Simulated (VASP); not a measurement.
# How long does HSE06 take for AcN?

The system is a crystal of composition AcN. A run at the HSE06 level (2 atoms, 6×6×6 k mesh) took 26 min in VASP, with 1 MPI rank on an Intel Xeon.

Cell: 2 atoms, space group Pm-3m, edges of 3.301 Å, angles of 90°, 17.99 Å³ per atom. Single points, run with VASP 6.6.1. Settings: no spin polarisation. Each one ran with 1 MPI rank on an Intel Xeon.
- PBE+U (plane waves to 600 eV with PAW (Ac, N); 15×15×15 mesh; U = 2 eV on Ac; also fields on a grid): 52 s; no gap, pressure 2.3 GPa
- r²SCAN (plane waves to 800 eV with PAW (Ac, N); 10×10×10 mesh; also fields on a grid): 2.2 min; no gap, pressure −0.6 GPa
- HSE06 (plane waves to 520 eV with PAW (Ac, N); 6×6×6 mesh): 26 min; gap 0.21 eV, pressure −2.5 GPa

No ratio to PBE+U is drawn for r²SCAN or HSE06, since the runs differ in settings. The times of r²SCAN and HSE06 include a first step with PBE, which took 30 s and 9.3 s.

Each step of the HSE06 run was launched with `mpirun -np 1 vasp_std > vasp.out`.

Each time is the wall time of a single run on a shared host, where other jobs can slow it. Gaps are read on the k mesh, which can miss the band edges. Results belong to these settings; their convergence is not shown here.
